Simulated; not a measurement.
# MgF: results and run times by method

MgF has 2 atoms, and is taken here as neutral and with spin multiplicity 4, which need not be its ground state. A run at the CCSDT(Q)/aug-cc-pVDZ level (50 basis functions) needed 66 s, on 1 thread of an Arm Neoverse V2. Every run below took under five minutes.

Neighbour distances: Mg–F 1.76 Å. Single points, run with an electronic-structure code.

| Method | Basis | Energy (hartree) | Correlation energy (hartree) | Wall time | Hardware | Notes |
| --- | --- | --- | --- | --- | --- | --- |
| PBE | 6-31G (22 functions) | −299.41136 | – | 4.0 s | 1 thread, Arm Neoverse V1 | unrestricted |
| r²SCAN | 6-31G (22 functions) | −299.57038 | – | 6.5 s | 1 thread, Arm Neoverse V1 | unrestricted |
| HF | 6-31G (22 functions) | −298.84326 | – | 0.24 s | 1 thread, Arm Neoverse V1 | unrestricted |
| B3LYP | 6-31G (22 functions) | −299.65423 | – | 2.0 s | 1 thread, Arm Neoverse V1 | unrestricted |
| PBE0 | 6-31G (22 functions) | −299.44186 | – | 2.1 s | 1 thread, Arm Neoverse V1 | unrestricted |
| ωB97M-V | 6-31G (22 functions) | −299.58718 | – | 6.5 s | 1 thread, Arm Neoverse V1 | unrestricted |
| B2PLYP | 6-31G (22 functions) | −299.43322 | – | 2.2 s | 1 thread, Arm Neoverse V1 | 6 frozen orbitals; unrestricted |
| MP2 | def2-SVP (32 functions) | −298.85644 | −0.14302 | 0.66 s | 1 thread, Arm Neoverse V1 | 6 frozen orbitals; unrestricted |
| RPA@PBE | 6-31G (22 functions) | −298.99387 | −0.15786 | 6.0 s | 1 thread, Arm Neoverse V1 | 6 frozen orbitals; unrestricted |
| FIC-NEVPT4(SD)(3,5) | cc-pVDZ (32 functions) | −299.03426 | – | 1.2 s | 1 thread, Arm Neoverse V1 | frozen core; restricted open-shell; no search from other starts |
| CCSD(T) | 6-31G (22 functions) | −298.93165 | −0.08839 | 0.99 s | 1 thread, Arm Neoverse V1 | 6 frozen orbitals; unrestricted |
| CCSD(T) | def2-QZVPP (120 functions) | −299.16952 | −0.24248 | 21 s | 4 threads, Intel Xeon Platinum 8488C (Sapphire Rapids) | 6 frozen orbitals; unrestricted |
| full CI | 6-31G (22 functions) | −298.93433 | – | 22 s | 1 thread, Arm Neoverse V1 | 6 frozen orbitals; restricted open-shell |

No ratio to PBE/6-31G is drawn for the higher levels, because of different hardware or settings or searches for a lower state.

Another geometry was used too. Neighbour distances: Mg–F 1.80 Å. Single points, computed with an electronic-structure code. Settings: aug-cc-pVDZ (50 functions); unrestricted. Each run used 1 thread of an Arm Neoverse V2.

| Method | Energy (hartree) | Correlation energy (hartree) | Wall time | Notes |
| --- | --- | --- | --- | --- |
| PBE | −299.45663 | – | 8.0 s |  |
| CCSDT(Q) | −299.06779 | −0.17779 | 66 s | 6 frozen orbitals |

No ratio is drawn from the two times, because of searches for a lower state.

The CCSDT(Q)/aug-cc-pVDZ run was launched with `dft run in.yaml --threads 1 --pin off --events-out ev --progress --plain --max-ram 2393MiB`.

Times are wall-clock times, each measured once on a shared host, where other jobs can slow it. The program was a development build of December 2026, and later builds may differ in speed. Unless noted, its times include a search for a lower state from other starts. The results hold for the settings shown, and need not be converged.
